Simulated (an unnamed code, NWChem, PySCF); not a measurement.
# The cost of calculations on ZrF4

ZrF4 (SMILES [F][Zr]([F])([F])[F]) has 5 atoms, and is taken here as neutral and with spin multiplicity 1. A run at the CCSD(T)/def2-TZVPP level (180 basis functions) finished in 75 s in the unnamed code, on 4 threads of an Arm Neoverse V2.

Neighbour distances: Zr–F 1.89 Å. Single points, computed with the unnamed code. Settings: core potential. Hardware for each run: 4 threads of an Arm Neoverse V2.

| Method | Basis | Energy (hartree) | Correlation energy (hartree) | HOMO–LUMO gap (eV) | Wall time | Notes |
| --- | --- | --- | --- | --- | --- | --- |
| BLYP-D4 | def2-TZVPP (180 functions) | −446.93057 | – | 8.04 | 1.4 s |  |
| revPBE-D4 | def2-TZVPP (180 functions) | −446.87607 | – | 8.05 | 1.2 s |  |
| B97M-V | def2-TZVPP (180 functions) | −446.83051 | – | 8.86 | 4.1 s |  |
| r²SCAN-D4 | def2-TZVPP (180 functions) | −446.83286 | – | 8.72 | 2.7 s | also forces |
| CAM-B3LYP-D4 | def2-TZVPP (180 functions) | −446.84700 | – | 13.56 | 1.8 s |  |
| HSE06-D4 | def2-TZVPP (180 functions) | −446.55385 | – | 10.19 | 1.6 s |  |
| PBE0-D4 | def2-TZVPP (180 functions) | −446.57100 | – | 10.99 | 1.4 s |  |
| PBE-QIDH | def2-TZVPP (180 functions) | −446.46469 | – | – | 2.9 s | 4 frozen orbitals |
| MP2 | def2-QZVPP (309 functions) | −446.34216 | −1.49801 | – | 5.5 s | 4 frozen orbitals |
| RPA@PBE | def2-TZVPP (180 functions) | −446.71252 | −1.98651 | – | 2.8 s | 4 frozen orbitals |
| CCSD(T) | def2-TZVPP (180 functions) | −446.20316 | −1.38258 | – | 75 s | 4 frozen orbitals |

At the same numerical settings on the same kind of machine, PBE-QIDH/def2-TZVPP took about 2.1 times as long as BLYP-D4/def2-TZVPP, RPA@PBE/def2-TZVPP about 2.1 times and CCSD(T)/def2-TZVPP about 55 times. No ratio to BLYP-D4/def2-TZVPP is drawn for r²SCAN-D4/def2-TZVPP or MP2/def2-QZVPP, since the runs differ in settings.

Neighbour distances: Zr–F 1.89 Å. Single points, run with PySCF 2.14.0. Settings: density fitting; core potential. Each run used 2 threads of an Arm Neoverse V1.

| Method | Basis | Energy (hartree) | Correlation energy (hartree) | HOMO–LUMO gap (eV) | Dipole (D) | Notes |
| --- | --- | --- | --- | --- | --- | --- |
| PBE-D4 | def2-TZVPP (180 functions) | −446.61191 | – | 8.03 | 0.01 |  |
| r²SCAN-D4 | def2-TZVPP (180 functions) | −446.83294 | – | 8.72 | 0.01 |  |
| PBE0-D4 | def2-TZVPP (180 functions) | −446.57108 | – | 10.99 | 0.01 |  |
| B2PLYP | def2-TZVPP (180 functions) | −446.67832 | – | – | – | 4 frozen orbitals |
| MP2 | def2-TZVPP (180 functions) | −446.16890 | −1.34834 | – | – | 4 frozen orbitals |
| CCSD(T) | def2-SVP (87 functions) | −445.31208 | −1.01373 | – | – | 4 frozen orbitals |

Another geometry was used too. Neighbour distances: Zr–F 1.84 Å. Single points with forces, run with NWChem 7.3.0. Each one ran with 1 thread of an Intel Xeon Platinum 8488C (Sapphire Rapids).

| Method | Basis | Energy (hartree) | HOMO–LUMO gap (eV) | Notes |
| --- | --- | --- | --- | --- |
| SVWN5 | 3-21G (72 functions) | −3915.12030 | 7.50 |  |
| HF | def2-SVP (87 functions) | −444.28982 | 18.99 | core potential |
| PBE0 | def2-SVP (87 functions) | −446.05446 | – | core potential |

No ratio to SVWN5/3-21G is drawn for PBE0/def2-SVP, since the runs differ in settings.

The CCSD(T)/def2-TZVPP run was launched with `dft run in.yaml --threads 4 --pin off --events-out ev --progress --plain --max-ram 10444MiB`.

Times are wall-clock times, each measured once on a shared host, where other jobs can slow it. The times of the unnamed code are those of a development build of December 2026. Unless noted, its times include a search for a lower state from other starts. The results hold for the settings shown, and need not be converged.
